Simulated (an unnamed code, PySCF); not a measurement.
# C2H5AlCl: B3LYP and PBE0

C2H5AlCl has 9 atoms, and is taken here with a charge of −1 and with spin multiplicity 1. A run at the PBE0/def2-TZVPD level (208 basis functions) finished in 3.0 s in the unnamed code, on 2 threads of an Arm Neoverse V1.

Neighbour distances: Al–Cl 2.12 Å, Al–C 1.92 to 1.94 Å, C–H 1.10 Å. Single point, computed with the unnamed code. Settings: def2-TZVPD (208 functions); no search from other starts. PBE0 took 3.0 s on 2 threads of an Arm Neoverse V1. Result: energy −781.60976 hartree.

Another geometry was used too. Neighbour distances: Al–Cl 2.23 Å, Al–C 1.83 to 1.99 Å, C–H 1.10 Å. Single point, computed with PySCF 2.14.0 (with in-house routines). Settings: ma-def2-TZVP (182 functions); density fitting; B3LYP-D3(BJ). Result: energy −782.04405 hartree, HOMO–LUMO gap 2.47 eV.

The highest filled level lies above zero in at least one run, where the extra charge is then held only by the finite basis.

The PBE0/def2-TZVPD run was launched with `dft run input.yaml --threads 2 --pin off --max-ram 4350MiB --events-out events.jsonl --progress --plain --runs-dir runs`.

Times are wall-clock times, each measured once on a host shared with other jobs, which makes it rough. The unnamed code was a development build of December 2026, and later builds may differ in speed. Results belong to these settings; their convergence is not shown here.
